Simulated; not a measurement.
# What PBE and PBE0 cost for Sn2Cl3

Sn2Cl3 has 5 atoms, and is taken here with a charge of +1 and with spin multiplicity 3, which need not be its ground state. A run at the PBE0-D4/def2-TZVP level (211 basis functions) finished in 10 s, on 4 threads of an AMD EPYC 7B13 (Zen 3). Every run below took under a minute.

Neighbour distances: Sn–Cl 2.42 to 2.68 Å. Single points, computed with an electronic-structure code. Settings: def2-TZVP (211 functions); unrestricted; no search from other starts; core potential. Hardware for each run: 4 threads of an AMD EPYC 7B13 (Zen 3).
- PBE-D4 (started from an earlier run): 3.9 s; energy −1808.54014 hartree
- r²SCAN-D4 (started from an earlier run): 8.5 s; energy −1809.15730 hartree
- PBE0-D4: 10 s; energy −1808.64590 hartree

No ratio to PBE-D4 is drawn for r²SCAN-D4 or PBE0-D4, because of different settings or a start from an earlier run.

The PBE0-D4 run was launched with `dft run in.yaml --threads 4 --pin off --events-out ev --progress --plain --max-ram 4787MiB`.

Times are wall-clock times, each measured once on a shared host, where other jobs can slow it. The program was a development build of December 2026, and later builds may differ in speed. The results hold for the settings shown, and need not be converged.
